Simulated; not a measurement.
# How long does CCSD(T) take for K4S2?

K4S2 has 6 atoms, and is taken here as neutral and with spin multiplicity 1. A run at the CCSD(T)/def2-TZVP level (206 basis functions) finished in 30 s, on 4 threads of an Intel Xeon 6975P-C (Granite Rapids), building on an earlier run.

Neighbour distances: K–K 3.64 Å, K–S 2.74 to 2.95 Å. Single points, run with an electronic-structure code. Settings: def2-TZVP (206 functions); no search from other starts; started from an earlier run. Each one ran with 4 threads of an Intel Xeon 6975P-C (Granite Rapids).

| Method | Energy (hartree) | Correlation energy (hartree) | HOMO–LUMO gap (eV) | Dipole (D) | Wall time | Notes |
| --- | --- | --- | --- | --- | --- | --- |
| PBE-D4 | −3195.07363 | – | 1.12 | 0.44 | 2.5 s | also forces |
| r²SCAN-D4 | −3196.08867 | – | 1.65 | – | 4.3 s |  |
| HF | −3191.86640 | – | 5.46 | – | 2.3 s |  |
| B3LYP-D4 | −3196.38237 | – | 2.02 | – | 3.7 s |  |
| PBE0-D4 | −3195.32573 | – | 2.40 | – | 3.4 s |  |
| r²SCAN0-D4 | −3196.08358 | – | 2.76 | – | 5.5 s |  |
| RPA@PBE | −3193.42571 | −1.60949 | – | – | 3.8 s | 30 frozen orbitals |
| CCSD(T) | −3192.99077 | −1.12433 | – | – | 30 s | 30 frozen orbitals |

No ratio to PBE-D4 is drawn for the higher levels, since the runs differ in settings.

The CCSD(T) run was launched with `dft run in.yaml --threads 4 --pin off --events-out ev --progress --plain --max-ram 4787MiB`.

Each time is the wall time of a single run on a shared host, where other jobs can slow it. The times of the program are those of a development build of December 2026. The results hold for the settings shown, and need not be converged.
